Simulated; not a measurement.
# C2H2KS at 2 levels of theory: results, times and hardware

C2H2KS has 6 atoms, and is taken here with a charge of +1 and with spin multiplicity 1. A run at the r²SCAN-D4/def2-SVP level (80 basis functions) needed 1.8 s, on 2 threads of an Arm Neoverse V2. Every run below took under ten seconds.

Neighbour distances: C–S 1.82 to 1.83 Å, C–C 1.29 Å, C–H 1.06 Å. No bond of normal length joins C2H2S and K, which come within 4.45 Å. Single points, computed with an electronic-structure code. Hardware for each run: 2 threads of an Arm Neoverse V2.
- r²SCAN-D4 (def2-SVP, 80 functions; no search from other starts): 1.8 s; energy −1074.87776 hartree
- HF (STO-3G, 34 functions): 0.10 s; energy −1062.00420 hartree

No cost ratio is given, since the runs differ in settings.

The r²SCAN-D4/def2-SVP run was launched with `dft run input.yaml --threads 2 --pin off --max-ram 4350MiB --events-out events.jsonl --progress --plain --runs-dir runs`.

Each time is the wall time of a single run on a host shared with other jobs, which makes it rough. The program was a development build of December 2026, and later builds may differ in speed. Unless noted, its times include a search for a lower state from other starts. The results hold for the settings shown, and need not be converged.
